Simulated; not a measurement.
# Timings for AuCd26Te27: PBE, HSE06 and more

The system is a supercell of composition AuCd26Te27. A run at the HSE06 level (54 atoms, 1×1×1 shifted k mesh) took 2.1 min, on one NVIDIA H100 GPU and 4 threads of an AMD EPYC 7R13 (Zen 3), building on an earlier run. Every run below took under five minutes.

Cell: 54 atoms, edges of 13.908 Å, angles of 60°, 35.23 Å³ per atom. Single points with forces, run with an electronic-structure code. Settings: spin-polarised; total moment held. Each one ran with one NVIDIA H100 GPU and 4 threads of an AMD EPYC 7R13 (Zen 3).
- PBE (plane waves to 420 eV with PAW (an earlier set); 2×2×2 shifted mesh; started from an earlier run; also populations, field gradients and analysis of states): 40 s; no gap, largest force 0.131 eV/Å, net moment 1.00 μB
- r²SCAN (plane waves to 500 eV with PAW (an earlier set); 2×2×2 shifted mesh): 26 s; no gap, largest force 0.126 eV/Å, net moment 1.00 μB
- HSE06 (plane waves to 420 eV with PAW (an earlier set); 1×1×1 shifted mesh; started from an earlier run; also populations, field gradients and analysis of states): 2.1 min; largest force 0.093 eV/Å

No ratio to PBE is drawn for r²SCAN or HSE06, since the runs differ in settings. At one k point in this cell, the results of HSE06 may be off.

Each time is the wall time of a single run on a shared host, where other jobs can slow it. Other jobs may have used the GPU too. The times of the program are those of a development build of December 2026. With spin, its times can include a search for a lower state. The results hold for the settings shown, and need not be converged.
